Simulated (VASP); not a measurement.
# Timings for Os2Ir: PBE and PBE0

The system is a crystal of composition Os2Ir. A run at the PBE0 level (6 atoms, 3×3×3 k mesh) finished in 35 min in VASP, with 1 MPI rank on an AMD EPYC (Zen 5).

Cell: 6 atoms, space group Fd-3m, edges of 4.955 Å, angles of 60°, 14.34 Å³ per atom. Single points, computed with VASP 6.6.1. Settings: no spin polarisation.
- PBE (plane waves to 600 eV with PAW (Ir, Os); 8×8×8 mesh): 97 s with 1 MPI rank on an Intel Xeon Platinum 8259CL (Cascade Lake); no gap, pressure 29.8 GPa
- PBE0 (plane waves to 520 eV with PAW (Ir, Os); 3×3×3 mesh): 35 min with 1 MPI rank on an AMD EPYC (Zen 5); no gap, pressure 19.5 GPa

No cost ratio is given, since the runs differ in hardware and settings. The time of PBE0 includes a first step with PBE, which took 17 s.

Each step of the PBE0 run was launched with `mpirun -np 1 vasp_std > vasp.out`.

Times are wall-clock times, each measured once on a shared host, where other jobs can slow it. The 3×3×3 mesh is coarse, and a denser one would cost more. The results hold for the settings shown, and need not be converged.
